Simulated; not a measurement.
# The cost of calculations on C4H3Cl

C4H3Cl has 8 atoms, and is taken here with a charge of −1 and with spin multiplicity 2. A run at the BHLYP-D3(BJ)-ATM/cc-pVTZ level (196 basis functions) finished in 16 s, on 2 threads of an Arm Neoverse V2.

Neighbour distances: C–Cl 1.73 Å, C–C 1.31 to 1.43 Å, C–H 1.08 Å. Single points, computed with an electronic-structure code. Each one ran with 2 threads of an Arm Neoverse V2.
- PBE-D3(BJ)-ATM (6-31G*, 80 functions; unrestricted): 2.4 s; energy −613.83888 hartree
- BHLYP-D3(BJ)-ATM (cc-pVTZ, 196 functions; restricted open-shell; no search from other starts): 16 s; energy −614.23475 hartree

No ratio is drawn from the two times, since the runs differ in settings.

The BHLYP-D3(BJ)-ATM/cc-pVTZ run was launched with `dft run in.yaml --threads 2 --pin off --events-out ev --progress --plain --max-ram 4352MiB`.

Times are wall-clock times, each measured once on a host shared with other jobs, which makes it rough. The program was a development build of December 2026, and later builds may differ in speed. Unless noted, its times include a search for a lower state from other starts. The results hold for the settings shown, and need not be converged.
